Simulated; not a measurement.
What r²SCAN and CCSD(T) cost for CH6MoN2O

CH6MoN2O (SMILES [CH3][Mo](=[NH])(=[NH])[OH]) has 11 atoms, and is taken here as neutral and with spin multiplicity 3, which need not be its ground state. A run at the CCSD(T)/def2-SVP level (117 basis functions) took 53 s, on 2 threads of an Intel Xeon 6975P-C (Granite Rapids). Every run below took under a minute.

Neighbour distances include: Mo–O 1.89 Å, Mo–N 1.74 to 1.92 Å, Mo–C 2.10 Å, O–H 0.96 Å. Single points, run with an electronic-structure code. Settings: unrestricted; core potential. Each one ran with 2 threads of an Intel Xeon 6975P-C (Granite Rapids).

Method   Basis                       Energy (hartree)  Correlation energy (hartree)  Wall time  Notes
MP2      def2-TZVPP (264 functions)  −294.05524        −1.34482                      35 s       4 frozen orbitals
CCSD(T)  def2-SVP (117 functions)    −293.48914        −1.08553                      53 s       4 frozen orbitals

No cost ratio is given, since the runs differ in settings. ⟨S²⟩ of the unrestricted determinant reaches 2.25, against 2.00 for a pure spin state.

Another geometry was used too. Neighbour distances include: Mo–O 1.89 Å, Mo–N 1.72 Å, Mo–C 2.11 Å, O–H 0.96 Å. Single point, computed with an electronic-structure code. Settings: def2-TZVPD (245 functions); unrestricted; core potential. PBE0 took 29 s on 2 threads of an Intel Xeon 6975P-C (Granite Rapids). Result: energy −294.40775 hartree.

Another geometry was used too. Neighbour distances include: Mo–O 1.77 Å, Mo–N 1.76 to 1.80 Å, Mo–C 2.22 Å, O–H 0.96 Å. Single point, computed with an electronic-structure code. Settings: def2-SVP (117 functions); unrestricted; no search from other starts; core potential. r²SCAN-D4 took 2.8 s on 2 threads of an Intel Xeon 6975P-C (Granite Rapids). Result: energy −294.32976 hartree.

The CCSD(T)/def2-SVP run was launched with:
    dft run input.yaml --threads 2 --pin off --max-ram 5220MiB --events-out events.jsonl --progress --plain --runs-dir runs

Times are wall-clock times, each measured once on a shared host, where other jobs can slow it. The program was a development build of December 2026, and later builds may differ in speed. Unless noted, its times include a search for a lower state from other starts. The results hold for the settings shown, and need not be converged.
